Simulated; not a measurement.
# The cost of calculations on CH6ClGaSi

CH6ClGaSi has 10 atoms, and is taken here with a charge of +1 and with spin multiplicity 2. A run at the CCSD(T)/def2-SVPD level (157 basis functions) took 2.4 min, on 4 threads of an Intel Xeon Platinum 8581C (Emerald Rapids).

Neighbour distances include: Ga–Cl 2.17 Å, Ga–Si 2.41 Å, Ga–C 1.96 Å, Si–H 1.49 Å. Single point, computed with an electronic-structure code. Settings: def2-SVPD (157 functions); unrestricted. CCSD(T) (25 frozen orbitals) took 2.4 min on 4 threads of an Intel Xeon Platinum 8581C (Emerald Rapids). Result: energy −2712.79762 hartree, correlation energy −0.52686 hartree.

Another geometry was used too. Neighbour distances include: Ga–Cl 2.21 Å, Ga–Si 2.43 Å, Ga–C 1.99 Å, Si–H 1.50 Å. Single point, run with an electronic-structure code. Settings: def2-TZVPD (234 functions); unrestricted. PBE0 took 20 s on 2 threads of an Intel Xeon Platinum 8259CL (Cascade Lake). Result: energy −2715.43602 hartree.

The CCSD(T)/def2-SVPD run was launched with `dft run in.yaml --threads 4 --pin off --events-out ev --progress --plain --max-ram 10444MiB`.

Times are wall-clock times, each measured once on a host shared with other jobs, which makes it rough. The times of the program are those of a development build of December 2026. Unless noted, its times include a search for a lower state from other starts. The results hold for the settings shown, and need not be converged.
